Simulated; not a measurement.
# What LDA and CCSD(T) cost for C2H4BBr

C2H4BBr (SMILES BrC1BC1) has 8 atoms, and is taken here as neutral and with spin multiplicity 1. A run at the CCSD(T)/def2-TZVPP level (197 basis functions) needed 1.8 min, on 2 threads of an Arm Neoverse V2. Every run below took under five minutes.

Neighbour distances include: C–Br 1.93 Å, C–C 1.53 Å, B–C 1.52 Å, C–H 1.08 to 1.09 Å. Single points, computed with an electronic-structure code. Hardware for each run: 2 threads of an Arm Neoverse V2.

| Method | Basis | Energy (hartree) | Correlation energy (hartree) | HOMO–LUMO gap (eV) | Dipole (D) | Wall time | Notes |
| --- | --- | --- | --- | --- | --- | --- | --- |
| LDA | def2-TZVPP (197 functions) | −2673.01232 | – | 2.98 | – | 1.4 s |  |
| BLYP-D4 | def2-TZVPP (197 functions) | −2677.57683 | – | 3.14 | – | 2.6 s |  |
| B97M-V | def2-TZVPP (197 functions) | −2677.14887 | – | 3.77 | – | 11 s |  |
| r²SCAN-D4 | def2-TZVPP (197 functions) | −2677.51443 | – | 3.67 | 1.84 | 5.5 s | also forces |
| HSE06-D4 | def2-TZVPP (197 functions) | −2677.16685 | – | 4.53 | – | 3.6 s |  |
| PBE0-D4 | def2-TZVPP (197 functions) | −2677.16948 | – | 5.32 | – | 3.2 s |  |
| ωB97X-V | def2-TZVPP (197 functions) | −2677.33257 | – | 9.89 | – | 9.5 s |  |
| PBE-QIDH | def2-TZVPP (197 functions) | −2676.83710 | – | – | – | 6.5 s | 12 frozen orbitals |
| MP2 | def2-QZVPP (380 functions) | −2676.23575 | −1.04761 | – | – | 23 s | 12 frozen orbitals |
| RPA@PBE | def2-TZVPP (197 functions) | −2676.22080 | −1.12889 | – | – | 5.5 s | 12 frozen orbitals |
| CCSD(T) | def2-TZVPP (197 functions) | −2675.89622 | −0.76206 | – | – | 1.8 min | 12 frozen orbitals |

On like hardware and at like settings, PBE-QIDH/def2-TZVPP took about 4.8 times as long as LDA/def2-TZVPP, RPA@PBE/def2-TZVPP about 4.1 times and CCSD(T)/def2-TZVPP about 79 times. No ratio to LDA/def2-TZVPP is drawn for r²SCAN-D4/def2-TZVPP or MP2/def2-QZVPP, since the runs differ in settings.

The CCSD(T)/def2-TZVPP run was launched with `dft run in.yaml --threads 2 --pin off --events-out ev --progress --plain --max-ram 4352MiB`.

Times are wall-clock times, each measured once on a shared host, where other jobs can slow it. The program was a development build of December 2026, and later builds may differ in speed. Unless noted, its times include a search for a lower state from other starts. The results hold for the settings shown, and need not be converged.
